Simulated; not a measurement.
# ZnSiAs2: results and run times by method

The system is a crystal of composition ZnSiAs2. A run at the HSE06 level (8 atoms, 4×4×4 k mesh) needed 3.5 min, on one NVIDIA H100 GPU and 2 threads of an AMD EPYC 7R13 (Zen 3).

Cell: 8 atoms, space group R3m, edges of 13.023 Å, angles of 17.6°, 21.97 Å³ per atom. Single points with forces, stress and bands on a path, computed with an electronic-structure code. Settings: no spin polarisation.

| Method | Basis | k mesh | Gap (eV) | Pressure (GPa) | Largest force (eV/Å) | Wall time | Hardware | Notes |
| --- | --- | --- | --- | --- | --- | --- | --- | --- |
| PBE | PAW, 420 eV | 8×8×8 | none | 2.5 | 0.212 | 31 s | 2 threads, AMD EPYC 7R13 (Zen 3) |  |
| r²SCAN | PAW, 500 eV | 8×8×8 | none | 0.2 | 0.083 | 64 s | 2 threads, AMD EPYC 7R13 (Zen 3) | also fields on a grid |
| HSE06 | PAW, 420 eV | 4×4×4 | none | 1.0 | 0.294 | 3.5 min | 1 × NVIDIA H100 + 2 threads, AMD EPYC 7R13 (Zen 3) |  |

No ratio to PBE is drawn for r²SCAN or HSE06, since the runs differ in hardware or settings.

Starting cell: 8 atoms, space group R3m, edges of 13.113 Å, angles of 17.7°, 22.85 Å³ per atom. Relaxation of cell and atoms, computed with an electronic-structure code. Settings: plane waves to 500 eV with PAW; a 6×6×6 k mesh; no spin polarisation. r²SCAN took 2.1 min on 2 threads of an AMD EPYC 7R13 (Zen 3). Result: relaxed volume 21.97 Å³/atom, no gap.

The r²SCAN (relaxation) run was launched with `dft run input.yaml --threads 2 --pin off --max-ram 20275MiB --backend cpu --events-out ev --progress --plain --runs-dir out`.

Each time is the wall time of a single run on a shared host, where other jobs can slow it. Other jobs may have used the GPU too. The times of the program are those of a development build of December 2026. The 4×4×4 mesh is coarse, and a denser one would cost more. The results hold for the settings shown, and need not be converged.
